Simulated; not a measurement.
# Timings for WO4: PBE, PBE0 and more

WO4 has 5 atoms, and is taken here as neutral and with spin multiplicity 3, which need not be its ground state. A run at the PBE0-D4/def2-TZVPD level (203 basis functions) finished in 4.3 s, on 4 threads of an AMD EPYC 7B13 (Zen 3).

Neighbour distances: W–O 1.77 to 1.98 Å, O–O 1.48 Å. Single points, run with an electronic-structure code. Settings: def2-TZVPD (203 functions); unrestricted; no search from other starts; core potential. Each run used 4 threads of an AMD EPYC 7B13 (Zen 3).

| Method | Energy (hartree) | Wall time | Notes |
| --- | --- | --- | --- |
| PBE-D4 | −367.88082 | 3.6 s | started from an earlier run |
| r²SCAN-D4 | −368.01425 | 9.5 s | started from an earlier run |
| PBE0-D4 | −367.76633 | 4.3 s |  |

No ratio to PBE-D4 is drawn for r²SCAN-D4 or PBE0-D4, because of different settings or a start from an earlier run.

The PBE0-D4 run was launched with `dft run in.yaml --threads 4 --pin off --events-out ev --progress --plain --max-ram 4787MiB`.

Times are wall-clock times, each measured once on a shared host, where other jobs can slow it. The times of the program are those of a development build of December 2026. Results belong to these settings; their convergence is not shown here.
